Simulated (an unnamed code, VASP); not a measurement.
# How long does HSE06 take for Ga2Al2Sb4?

The system is an interface cell of composition Ga2Al2Sb4. A run at the HSE06 level (8 atoms, 4×4×1 k mesh) needed 9.9 s in the unnamed code, on one NVIDIA GB300 GPU and 8 threads of an Arm Neoverse V2.

Cell: 8 atoms, edges of 4.354, 4.354 and 12.206 Å, angles of 90°. Single point with forces, populations and analysis of states, run with the unnamed code. Settings: plane waves to 420 eV with PAW; a 4×4×1 k mesh; no spin polarisation. HSE06 took 9.9 s on one NVIDIA GB300 GPU and 8 threads of an Arm Neoverse V2. Result: gap 1.36 eV, largest force 0.054 eV/Å.

The cell is the same as above. Single point with forces and stress, computed with VASP 6.6.1. Settings: plane waves to 400 eV with PAW (Al, Ga_d, Sb); a 6×6×2 k mesh; no spin polarisation; PBEsol. Result: gap 0.58 eV, largest force 0.024 eV/Å.

Times are wall-clock times, each measured once on a shared host, where other jobs can slow it. Other jobs may have used the GPU too. The unnamed code was a development build of December 2026, and later builds may differ in speed. Gaps lie between the cell's highest filled and lowest empty level on the k mesh. The results hold for the settings shown, and need not be converged.
